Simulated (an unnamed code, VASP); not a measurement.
# Timings for Si128C: HSE06 and more

The system is a supercell of composition Si128C with a charge of −2 per cell. A run at the HSE06 level (129 atoms, 1×1×1 shifted k mesh) needed 1.9 min in the unnamed code, on one NVIDIA H100 GPU and 4 threads of an AMD EPYC 7R13 (Zen 3).

Cell: 129 atoms, edges of 15.366 Å, angles of 60°, 19.89 Å³ per atom. Single points with forces, populations and analysis of states, run with the unnamed code. Settings: a 1×1×1 shifted k mesh; no spin polarisation; symmetry off. Hardware for each run: one NVIDIA H100 GPU and 4 threads of an AMD EPYC 7R13 (Zen 3).

| Method | Basis | Gap (eV) | Largest force (eV/Å) | Wall time | Notes |
| --- | --- | --- | --- | --- | --- |
| r²SCAN | PAW, 500 eV | 0.25 | 0.310 | 20 s |  |
| HSE06 | PAW, 420 eV | – | 0.382 | 1.9 min | also fields on a grid |

No ratio is drawn from the two times, since the runs differ in settings. At one k point in this cell, the results of HSE06 may be off.

The cell is the same as above. Single point with forces and stress, computed with VASP 6.6.1. Settings: plane waves to 520 eV with PAW (C, Si); a 1×1×1 shifted k mesh; no spin polarisation; symmetry off; PBEsol. Result: largest force 0.075 eV/Å.

The HSE06 run was launched with `dft run in.yaml --threads 4 --pin off --max-ram 42750MiB --runs-dir r --events-out ev --progress --plain --backend cuda --devices 0, --max-vram 37GiB`.

Each time is the wall time of a single run on a host shared with other jobs, which makes it rough. Other jobs may have used the GPU too. The unnamed code was a development build of December 2026, and later builds may differ in speed. Gaps lie between the cell's highest filled and lowest empty level on the k mesh. Results belong to these settings; their convergence is not shown here.
